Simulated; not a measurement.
# Timings for C8H14S3Zr: PBE, PBE0 and more

C8H14S3Zr has 26 atoms, and is taken here as neutral and with spin multiplicity 3, which need not be its ground state. A run at the PBE0-D4/def2-TZVP level (483 basis functions) took 12 s, on one NVIDIA H100 GPU and 2 threads of an AMD EPYC 7R13 (Zen 3).

Neighbour distances include: Zr–S 2.45 Å, Zr–C 2.51 to 2.53 Å, C–S 1.84 Å, C–C 1.42 to 1.43 Å. Single points, computed with an electronic-structure code. Settings: def2-TZVP (483 functions); unrestricted; no search from other starts; density fitting; core potential. Each run used one NVIDIA H100 GPU and 2 threads of an AMD EPYC 7R13 (Zen 3).

| Method | Energy (hartree) | Wall time | Notes |
| --- | --- | --- | --- |
| PBE-D4 | −1554.22474 | 9.0 s | started from an earlier run |
| r²SCAN-D4 | −1554.88086 | 12 s | started from an earlier run |
| PBE0-D4 | −1554.32301 | 12 s |  |

No ratio to PBE-D4 is drawn for r²SCAN-D4 or PBE0-D4, because of different settings or a start from an earlier run.

The PBE0-D4 run was launched with `dft run in.yaml --threads 2 --pin off --events-out ev --progress --plain --max-ram 22528MiB --backend cuda --devices 0, --max-vram 18GiB`.

Times are wall-clock times, each measured once on a shared host, where other jobs can slow it. Other jobs may have used the GPU too. The program was a development build of December 2026, and later builds may differ in speed. Results belong to these settings; their convergence is not shown here.
